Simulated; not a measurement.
CH6AlSi at 6 levels of theory: results, times and hardware

CH6AlSi has 9 atoms, and is taken here with a charge of +1 and with spin multiplicity 1. A run at the CCSD(T)/def2-TZVPP level (199 basis functions) needed 34 s, on 2 threads of an Arm Neoverse V1.

Neighbour distances: Al–Si 2.61 Å, Al–H 1.58 Å, C–H 1.09 to 1.15 Å. No bond of normal length joins CH4 and AlSiH2, which come within 1.87 Å. Single points, computed with an electronic-structure code. Settings: def2-TZVPP (199 functions). Each one ran with 2 threads of an Arm Neoverse V1.

Method     Energy (hartree)  Correlation energy (hartree)  HOMO–LUMO gap (eV)  Wall time  Notes
PBE-D4     −572.93973        –                             –                   2.3 s
r²SCAN-D4  −573.19392        –                             –                   3.9 s
B3LYP-D4   −573.34524        –                             –                   2.7 s
PBE0-D4    −572.99519        –                             2.82                2.9 s
ωB97M-V    −573.20942        –                             –                   10 s
CCSD(T)    −572.30533        −0.42223                      –                   34 s       11 frozen orbitals

On like hardware and at like settings, r²SCAN-D4 took about 1.7 times as long as PBE-D4, ωB97M-V about 4.4 times and CCSD(T) about 15 times.

The CCSD(T) run was launched with:
    dft run in.yaml --threads 2 --pin off --events-out ev --progress --plain --max-ram 4352MiB

Each time is the wall time of a single run on a host shared with other jobs, which makes it rough. The times of the program are those of a development build of December 2026. Unless noted, its times include a search for a lower state from other starts. Results belong to these settings; their convergence is not shown here.
